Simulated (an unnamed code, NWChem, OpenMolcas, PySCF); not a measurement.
# CH5AlO at 17 levels of theory: results, times and hardware

CH5AlO has 8 atoms, and is taken here as neutral and with spin multiplicity 1. A run at the CCSD(T)/def2-TZVPP level (174 basis functions) finished in 28 s in the unnamed code, on 2 threads of an Arm Neoverse V1.

Neighbour distances include: Al–O 1.70 Å, Al–C 1.95 Å, Al–H 1.58 Å, O–H 0.96 Å. Single points, run with the unnamed code. Hardware for each run: 2 threads of an Arm Neoverse V1.

| Method | Basis | Energy (hartree) | Correlation energy (hartree) | HOMO–LUMO gap (eV) | Wall time | Notes |
| --- | --- | --- | --- | --- | --- | --- |
| LDA | def2-TZVPP (174 functions) | −356.88415 | – | – | 1.0 s |  |
| PBE-D4 | def2-TZVPP (174 functions) | −358.60387 | – | – | 1.8 s |  |
| B97M-V | def2-TZVPP (174 functions) | −358.80442 | – | – | 8.0 s |  |
| r²SCAN-D4 | def2-TZVPP (174 functions) | −358.79216 | – | – | 3.6 s |  |
| HF | STO-3G (24 functions) | −353.20783 | – | – | 0.10 s |  |
| B3LYP-D4 | def2-TZVPP (174 functions) | −358.92022 | – | – | 2.5 s |  |
| PBE0-D4 | def2-TZVPP (174 functions) | −358.63572 | – | 7.48 | 2.4 s |  |
| ωB97M-V | def2-TZVPP (174 functions) | −358.81271 | – | – | 8.0 s |  |
| B2PLYP | def2-TZVPP (174 functions) | −358.67876 | – | – | 3.5 s | 7 frozen orbitals |
| MP2 | def2-QZVPP (334 functions) | −358.23490 | −0.54476 | – | 14 s | 7 frozen orbitals |
| RPA@PBE | def2-TZVPP (174 functions) | −358.48774 | −0.84469 | – | 4.6 s | 7 frozen orbitals |
| CCSD(T) | def2-TZVPP (174 functions) | −358.22903 | −0.55216 | – | 28 s | 7 frozen orbitals |

At the same numerical settings on the same kind of machine, B2PLYP/def2-TZVPP took about 2.0 times as long as PBE-D4/def2-TZVPP, RPA@PBE/def2-TZVPP about 2.6 times and CCSD(T)/def2-TZVPP about 16 times. No ratio to PBE-D4/def2-TZVPP is drawn for MP2/def2-QZVPP, since the runs differ in settings.

Another geometry was used too. Neighbour distances include: Al–O 1.70 Å, Al–C 1.94 Å, Al–H 1.59 Å, O–H 0.96 Å. Single points, computed with OpenMolcas 26.06. Settings: aug-cc-pVDZ (118 functions). Each run used 1 thread of an Arm Neoverse V1.

| Method | Energy (hartree) | Correlation energy (hartree) | HOMO–LUMO gap (eV) | Dipole (D) | Notes |
| --- | --- | --- | --- | --- | --- |
| PBE | −358.54703 | – | 5.37 | 0.52 | also forces |
| r²SCAN | −358.73948 | – | 6.04 | 0.54 | also forces |
| HF | −357.62961 | – | 11.89 | 0.78 | also forces |
| PBE0 | −358.58300 | – | 7.39 | 0.61 | also forces |
| B2PLYP | −358.60469 | – | – | – | 7 frozen orbitals |
| MP2 | −358.05944 | −0.42982 | – | – | 7 frozen orbitals |
| CCSD(T) | −358.10436 | −0.47475 | – | – | 7 frozen orbitals; Cholesky decomposition |

The geometry is the same as just above. Single points, computed with PySCF 2.14.0.

| Method | Basis | Energy (hartree) | Correlation energy (hartree) | HOMO–LUMO gap (eV) | Dipole (D) | Hardware | Notes |
| --- | --- | --- | --- | --- | --- | --- | --- |
| PBE | aug-cc-pVDZ (118 functions) | −358.54703 | – | 5.37 | 0.52 | 1 thread, Arm Neoverse V2 | also forces |
| HF | def2-SVP (71 functions) | −357.44848 | – | 13.59 | 0.89 | 1 thread, Arm Neoverse V2 | also forces |
| PBE0 | def2-SVP (71 functions) | −358.40384 | – | 7.62 | 0.66 | 1 thread, Arm Neoverse V2 | also forces |
| B2PLYP | 6-311G** (92 functions) | −358.62779 | – | – | – | 1 thread, Arm Neoverse V2 | 7 frozen orbitals |
| MP2 | 6-31G (41 functions) | −357.78256 | −0.25320 | – | – | 1 thread, Arm Neoverse V2 | 7 frozen orbitals; also forces |
| CCSD(T) | aug-cc-pVDZ (118 functions) | −358.56174 | −0.47488 | – | – | 1 thread, Intel Xeon at 2.5 GHz (Skylake/Cascade Lake) | 7 frozen orbitals; sfX2C |

No ratio to PBE/aug-cc-pVDZ is drawn for the higher levels, since the runs differ in hardware or settings.

The geometry is the same as just above. Single points, computed with NWChem 7.3.0. Each run used 1 thread of an Intel Xeon Platinum 8259CL (Cascade Lake).

| Method | Basis | Energy (hartree) | Dipole (D) |
| --- | --- | --- | --- |
| PBE | 3-21G (41 functions) | −356.54450 | 0.87 |
| r²SCAN-D3(BJ) | STO-3G | −354.26874 | – |
| PBE0-D2 | 6-31G* | −358.54265 | – |

No ratio to PBE/3-21G is drawn for r²SCAN-D3(BJ)/STO-3G or PBE0-D2/6-31G*, since the runs differ in settings.

The CCSD(T)/def2-TZVPP run was launched with `dft run in.yaml --threads 2 --pin off --events-out ev --progress --plain --max-ram 4352MiB`.

Each time is the wall time of a single run on a shared host, where other jobs can slow it. The times of the unnamed code are those of a development build of December 2026. Unless noted, its times include a search for a lower state from other starts. Results belong to these settings; their convergence is not shown here.
